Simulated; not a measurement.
# Timings for CH2Cl3Ga: HF and r²SCAN

CH2Cl3Ga (SMILES Cl[CH]1[Cl+][GaH-]1[Cl]) has 7 atoms, and is taken here as neutral and with spin multiplicity 1. A run at the r²SCAN-D4/def2-SVP level (110 basis functions) needed 2.9 s, on 2 threads of an Arm Neoverse V2. Every run below took under ten seconds.

Neighbour distances include: Ga–Cl 2.07 to 2.43 Å, Ga–C 2.04 Å, C–Cl 1.76 to 1.85 Å, Ga–H 1.55 Å. Single points, run with an electronic-structure code. Each run used 2 threads of an Arm Neoverse V2.
- r²SCAN-D4 (def2-SVP, 110 functions; no search from other starts): 2.9 s; energy −3343.96857 hartree, HOMO–LUMO gap 5.36 eV
- HF (STO-3G, 52 functions): 0.38 s; energy −3303.23435 hartree

No ratio is drawn from the two times, since the runs differ in settings.

The r²SCAN-D4/def2-SVP run was launched with `dft run input.yaml --threads 2 --pin off --max-ram 4350MiB --events-out events.jsonl --progress --plain --runs-dir runs`.

Each time is the wall time of a single run on a host shared with other jobs, which makes it rough. The times of the program are those of a development build of December 2026. Unless noted, its times include a search for a lower state from other starts. Results belong to these settings; their convergence is not shown here.
